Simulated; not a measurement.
# SiH3Cl3 at 12 levels of theory: results, times and hardware

SiH3Cl3 has 7 atoms, and is taken here as neutral and with spin multiplicity 1. A run at the CCSD(T)/def2-TZVPP level (210 basis functions) needed 44 s, on 4 threads of an Arm Neoverse V2. Every run below took under a minute.

Neighbour distances: Si–Cl 2.04 to 2.06 Å, Cl–H 1.28 Å, Si–H 1.47 Å. No bond of normal length joins SiH2Cl2 and HCl, which come within 2.63 Å. The geometry need not be a minimum. Single points, computed with an electronic-structure code. Each one ran with 4 threads of an Arm Neoverse V2.

| Method | Basis | Energy (hartree) | Correlation energy (hartree) | HOMO–LUMO gap (eV) | Wall time | Notes |
| --- | --- | --- | --- | --- | --- | --- |
| BLYP-D4 | def2-TZVPP (210 functions) | −1672.04429 | – | – | 1.3 s |  |
| PBE-D4 | def2-TZVPP (210 functions) | −1671.33546 | – | – | 1.4 s |  |
| B97M-V | def2-TZVPP (210 functions) | −1671.61986 | – | – | 6.0 s |  |
| r²SCAN-D4 | def2-TZVPP (210 functions) | −1671.93405 | – | – | 3.0 s |  |
| HF | STO-3G (39 functions) | −1651.16570 | – | – | 0.10 s |  |
| B3LYP-D4 | def2-TZVPP (210 functions) | −1672.12966 | – | – | 1.9 s |  |
| PBE0-D4 | def2-TZVPP (210 functions) | −1671.47804 | – | 9.09 | 2.3 s |  |
| ωB97M-V | def2-TZVPP (210 functions) | −1671.95574 | – | – | 6.0 s |  |
| PBE-QIDH | def2-TZVPP (210 functions) | −1671.14167 | – | – | 3.2 s | 20 frozen orbitals |
| MP2 | def2-QZVPP (370 functions) | −1670.16273 | −0.77837 | – | 9.5 s | 20 frozen orbitals |
| RPA@PBE | def2-TZVPP (210 functions) | −1670.48862 | −1.20353 | – | 2.8 s | 20 frozen orbitals |
| CCSD(T) | def2-TZVPP (210 functions) | −1670.14039 | −0.80376 | – | 44 s | 20 frozen orbitals |

On like hardware and at like settings, PBE-QIDH/def2-TZVPP took about 2.3 times as long as PBE-D4/def2-TZVPP, RPA@PBE/def2-TZVPP about 2.0 times and CCSD(T)/def2-TZVPP about 33 times. No ratio to PBE-D4/def2-TZVPP is drawn for MP2/def2-QZVPP, since the runs differ in settings.

The CCSD(T)/def2-TZVPP run was launched with `dft run in.yaml --threads 4 --pin off --events-out ev --progress --plain --max-ram 9574MiB`.

Times are wall-clock times, each measured once on a shared host, where other jobs can slow it. The times of the program are those of a development build of December 2026. Unless noted, its times include a search for a lower state from other starts. Results belong to these settings; their convergence is not shown here.
